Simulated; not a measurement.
GePNH6O: results and run times by method

GePNH6O (SMILES [NH2][GeH2][O]P) has 10 atoms, and is taken here as neutral and with spin multiplicity 1. A run at the CCSD(T)/def2-SVP level (108 basis functions) took 13 s, on 2 threads of an Arm Neoverse V1.

Neighbour distances include: Ge–O 1.84 Å, Ge–N 1.83 Å, P–O 1.66 Å, Ge–H 1.53 Å. Single points, run with an electronic-structure code. Each run used 2 threads of an Arm Neoverse V1.

Method   Basis                       Energy (hartree)  Correlation energy (hartree)  HOMO–LUMO gap (eV)  Dipole (D)  Wall time  Notes
PBE0     def2-TZVPD (228 functions)  −2551.50620       –                             6.60                1.38        11 s       also forces
MP2      def2-TZVPP (236 functions)  −2549.89219       −0.86868                      –                   –           6.9 s      16 frozen orbitals
CCSD(T)  def2-SVP (108 functions)    −2549.23313       −0.76767                      –                   –           13 s       16 frozen orbitals

No ratio to PBE0/def2-TZVPD is drawn for MP2/def2-TZVPP or CCSD(T)/def2-SVP, since the runs differ in settings.

Another geometry was used too. Neighbour distances include: Ge–O 1.77 Å, Ge–N 1.80 Å, P–O 1.65 Å, Ge–H 1.50 Å. Single point, run with an electronic-structure code. Settings: def2-SVP (108 functions); no search from other starts. r²SCAN-D4 took 2.6 s on 2 threads of an Arm Neoverse V1. Result: energy −2551.38497 hartree.

The CCSD(T)/def2-SVP run was launched with:
    dft run input.yaml --threads 2 --pin off --max-ram 4350MiB --events-out events.jsonl --progress --plain --runs-dir runs

Times are wall-clock times, each measured once on a shared host, where other jobs can slow it. The times of the program are those of a development build of December 2026. Unless noted, its times include a search for a lower state from other starts. The results hold for the settings shown, and need not be converged.
